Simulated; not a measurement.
# The cost of calculations on Sr2MgO3

The system is a crystal of composition Sr2MgO3. A run at the HSE06 level (6 atoms, 6×6×6 k mesh) took 55 s, on one NVIDIA H100 GPU and 2 threads of an AMD EPYC 7R13 (Zen 3).

Cell: 6 atoms, space group I4/mmm, edges of 7.649 Å, angles of 153.3°, 153.3° and 38.1°, 15.00 Å³ per atom. Single points with forces and stress, run with an electronic-structure code. Settings: no spin polarisation.

| Method | Basis | k mesh | Gap (eV) | Pressure (GPa) | Largest force (eV/Å) | Wall time | Hardware | Notes |
| --- | --- | --- | --- | --- | --- | --- | --- | --- |
| PBE | PAW, 420 eV | 10×10×10 | 3.16 | 2.3 | 0.066 | 7.7 s | 2 threads, AMD EPYC 7R13 (Zen 3) | also bands on a path |
| r²SCAN | PAW, 500 eV | 8×8×8 | 3.84 | 0.0 | 0.000 | 11 s | 2 threads, Arm Neoverse V2 |  |
| HSE06 | PAW, 420 eV | 6×6×6 | 4.66 | −0.5 | 0.162 | 55 s | 1 × NVIDIA H100 + 2 threads, AMD EPYC 7R13 (Zen 3) | also bands on a path |
| PBE0 | PAW, 420 eV | 6×6×6 | 5.37 | −0.5 | 0.150 | 48 s | 1 × NVIDIA H100 + 2 threads, AMD EPYC 7R13 (Zen 3) | also bands on a path and fields on a grid |

No ratio to PBE is drawn for r²SCAN, HSE06 or PBE0, since the runs differ in hardware and settings.

Starting cell: 6 atoms, space group I4/mmm, edges of 7.725 Å, angles of 153.4°, 153.4° and 38°, 15.39 Å³ per atom. Relaxation of cell and atoms, computed with an electronic-structure code. Settings: plane waves to 500 eV with PAW; a 10×10×10 k mesh; no spin polarisation. r²SCAN took 78 s on 2 threads of an AMD EPYC 7R13 (Zen 3). Result: relaxed volume 15.00 Å³/atom, gap 3.84 eV.

The r²SCAN (relaxation) run was launched with `dft run input.yaml --threads 2 --pin off --max-ram 18432MiB --backend cpu --events-out ev --progress --plain --runs-dir out`.

Times are wall-clock times, each measured once on a host shared with other jobs, which makes it rough. Other jobs may have used the GPU too. The program was a development build of December 2026, and later builds may differ in speed. Gaps are read on the k mesh, which can miss the band edges. The results hold for the settings shown, and need not be converged.
